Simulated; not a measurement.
How long does CCSD(T) take for C3H5NOSi?

C3H5NOSi (SMILES N#CC=C[SiH2]O) has 11 atoms, and is taken here as neutral and with spin multiplicity 1. A run at the CCSD(T)/def2-SVP level (113 basis functions) took 15 s, on 2 threads of an Arm Neoverse V1. Every run below took under a minute.

Neighbour distances include: Si–O 1.67 Å, Si–C 1.87 Å, C–N 1.16 Å, C–C 1.35 to 1.43 Å. Single points, computed with an electronic-structure code. Each one ran with 2 threads of an Arm Neoverse V1.

Method   Basis                       Energy (hartree)  Correlation energy (hartree)  HOMO–LUMO gap (eV)  Dipole (D)  Wall time  Notes
PBE0     def2-SVPD (167 functions)   −536.12663        –                             6.31                5.17        5.7 s      also forces
MP2      def2-TZVPP (267 functions)  −535.90492        −1.01272                      –                   –           9.0 s      10 frozen orbitals
CCSD(T)  def2-SVP (113 functions)    −535.38655        −0.89354                      –                   –           15 s       10 frozen orbitals

No ratio to PBE0/def2-SVPD is drawn for MP2/def2-TZVPP or CCSD(T)/def2-SVP, since the runs differ in settings.

Another geometry was used too. Neighbour distances include: Si–O 1.63 Å, Si–C 1.88 Å, C–N 1.15 Å, C–C 1.33 to 1.41 Å. Single point, run with an electronic-structure code. Settings: def2-SVP (113 functions); no search from other starts. r²SCAN-D4 took 2.2 s on 2 threads of an Arm Neoverse V1. Result: energy −536.34655 hartree.

The CCSD(T)/def2-SVP run was launched with:
    dft run input.yaml --threads 2 --pin off --max-ram 4350MiB --events-out events.jsonl --progress --plain --runs-dir runs

Each time is the wall time of a single run on a host shared with other jobs, which makes it rough. The program was a development build of December 2026, and later builds may differ in speed. Unless noted, its times include a search for a lower state from other starts. The results hold for the settings shown, and need not be converged.
